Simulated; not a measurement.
# Timings for CH9BN2Si: HF and r²SCAN

CH9BN2Si (SMILES NBCN[SiH3]) has 14 atoms, and is taken here as neutral and with spin multiplicity 1. A run at the r²SCAN-D4/def2-SVP level (119 basis functions) finished in 2.6 s, on 2 threads of an Intel Xeon at 2.7 GHz. Every run below took under ten seconds.

Neighbour distances include: Si–N 1.71 Å, C–N 1.47 Å, B–N 1.38 Å, B–C 1.60 Å. Single points, computed with an electronic-structure code. Each run used 2 threads of an Intel Xeon at 2.7 GHz.
- r²SCAN-D4 (def2-SVP, 119 functions; no search from other starts): 2.6 s; energy −467.05108 hartree
- HF (STO-3G, 38 functions): 0.41 s; energy −460.15001 hartree

No cost ratio is given, since the runs differ in settings.

The r²SCAN-D4/def2-SVP run was launched with `dft run input.yaml --threads 2 --pin off --max-ram 4350MiB --events-out events.jsonl --progress --plain --runs-dir runs`.

Each time is the wall time of a single run on a shared host, where other jobs can slow it. The times of the program are those of a development build of December 2026. Unless noted, its times include a search for a lower state from other starts. Results belong to these settings; their convergence is not shown here.
